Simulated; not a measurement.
What PBE and CCSD(T) cost for Zn5

Zn5 has 5 atoms, and is taken here as neutral and with spin multiplicity 1. A run at the CCSD(T)/def2-SVP level (155 basis functions) needed 39 s, on 4 threads of an Arm Neoverse V2, building on an earlier run. Every run below took under a minute.

Neighbour distances: Zn–Zn 2.55 to 2.81 Å. Single points, computed with an electronic-structure code. Settings: no search from other starts. Each one ran with 4 threads of an Arm Neoverse V2.

Method   Basis                      Energy (hartree)  Correlation energy (hartree)  HOMO–LUMO gap (eV)  Wall time  Notes
LDA      def2-TZVP (240 functions)  −8882.58882       –                             1.95                3.0 s      started from an earlier run
PBE      def2-TZVP (240 functions)  −8895.69315       –                             1.88                6.0 s      started from an earlier run; also forces
r²SCAN   def2-TZVP (240 functions)  −8896.92859       –                             2.01                12 s       started from an earlier run
HF       STO-3G (90 functions)      −8786.48639       –                             6.42                27 s
HSE06    def2-TZVP (240 functions)  −8895.75140       –                             2.23                12 s       started from an earlier run
LC-ωPBE  def2-TZVP (240 functions)  −8895.77105       –                             6.28                7.5 s      started from an earlier run
PBE0     def2-TZVP (240 functions)  −8895.75747       –                             2.91                12 s       started from an earlier run
MP2      def2-TZVP (240 functions)  −8891.09833       −2.13597                      –                   13 s       45 frozen orbitals; started from an earlier run
CCSD(T)  def2-SVP (155 functions)   −8889.22433       −1.48375                      –                   39 s       45 frozen orbitals; started from an earlier run

No ratio to PBE/def2-TZVP is drawn for the higher levels, since the runs differ in settings.

The CCSD(T)/def2-SVP run was launched with:
    dft run in.yaml --threads 4 --pin off --events-out ev --progress --plain --max-ram 4787MiB

Times are wall-clock times, each measured once on a host shared with other jobs, which makes it rough. The times of the program are those of a development build of December 2026. Results belong to these settings; their convergence is not shown here.
